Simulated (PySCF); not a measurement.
# C5H9Cl at 5 levels of theory: results, times and hardware

C5H9Cl (SMILES ClC1CCCC1) has 15 atoms, and is taken here as neutral and with spin multiplicity 1. An NMR calculation at the B3LYP/pcSseg-1 level (154 basis functions) finished in 24 s in PySCF, on 1 thread of an Arm Neoverse N1. Every run below took under a minute.

Neighbour distances: C–Cl 1.81 Å, C–C 1.52 to 1.55 Å, C–H 1.10 Å. NMR calculations, run with PySCF 2.14.0 (with in-house routines). Settings: pcSseg-1 (154 functions); density fitting. Hardware for each run: 1 thread of an Arm Neoverse N1.
- KT2: 37 s; mean C shielding 143.7 ppm, mean H shielding 29.05 ppm, HOMO–LUMO gap 6.68 eV
- KT3: 37 s; mean C shielding 142.8 ppm, mean H shielding 29.23 ppm, HOMO–LUMO gap 6.72 eV
- B3LYP: 24 s; mean C shielding 139.3 ppm, mean H shielding 29.34 ppm, HOMO–LUMO gap 8.62 eV
- PBE0: 24 s; mean C shielding 145.8 ppm, mean H shielding 29.24 ppm, HOMO–LUMO gap 9.15 eV
- mPW1PW91: 24 s; mean C shielding 144.8 ppm, mean H shielding 29.29 ppm, HOMO–LUMO gap 9.17 eV

With matching settings and hardware, PBE0 took about 0.64 times as long as KT2. A ratio under one can come from fewer iterations or a quieter host.

Each time is the wall time of a single run on a host shared with other jobs, which makes it rough. The results hold for the settings shown, and need not be converged.
